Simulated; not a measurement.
# What PBE and CCSD(T) cost for Li2H4

Li2H4 has 6 atoms, and is taken here as neutral and with spin multiplicity 1. A run at the CCSD(T)/def2-TZVPPD level (112 basis functions) took 1.1 s, on 4 threads of an Arm Neoverse V2, building on an earlier run. Every run below took under ten seconds.

Neighbour distances: Li–H 1.67 to 1.86 Å. Single points, computed with an electronic-structure code. Each one ran with 4 threads of an Arm Neoverse V2.

| Method | Basis | Energy (hartree) | Correlation energy (hartree) | HOMO–LUMO gap (eV) | Wall time | Notes |
| --- | --- | --- | --- | --- | --- | --- |
| PBE-D4 | def2-TZVPD (70 functions) | −17.22326 | – | 0.02 | 0.40 s | no search from other starts; started from an earlier run |
| r²SCAN-D4 | def2-TZVPD (70 functions) | −17.26275 | – | 0.25 | 0.70 s | no search from other starts; started from an earlier run |
| PBE0-D4 | def2-TZVPD (70 functions) | −17.23348 | – | 1.81 | 0.40 s |  |
| CCSD(T) | def2-TZVPPD (112 functions) | −17.24852 | −0.18818 | – | 1.1 s | no frozen orbitals; no search from other starts; started from an earlier run |

No ratio to PBE-D4/def2-TZVPD is drawn for r²SCAN-D4/def2-TZVPD, PBE0-D4/def2-TZVPD or CCSD(T)/def2-TZVPPD, because of different settings or a start from an earlier run.

The CCSD(T)/def2-TZVPPD run was launched with `dft run in.yaml --threads 4 --pin off --events-out ev --progress --plain --max-ram 3916MiB`.

Times are wall-clock times, each measured once on a shared host, where other jobs can slow it. The program was a development build of December 2026, and later builds may differ in speed. Unless noted, its times include a search for a lower state from other starts. The results hold for the settings shown, and need not be converged.
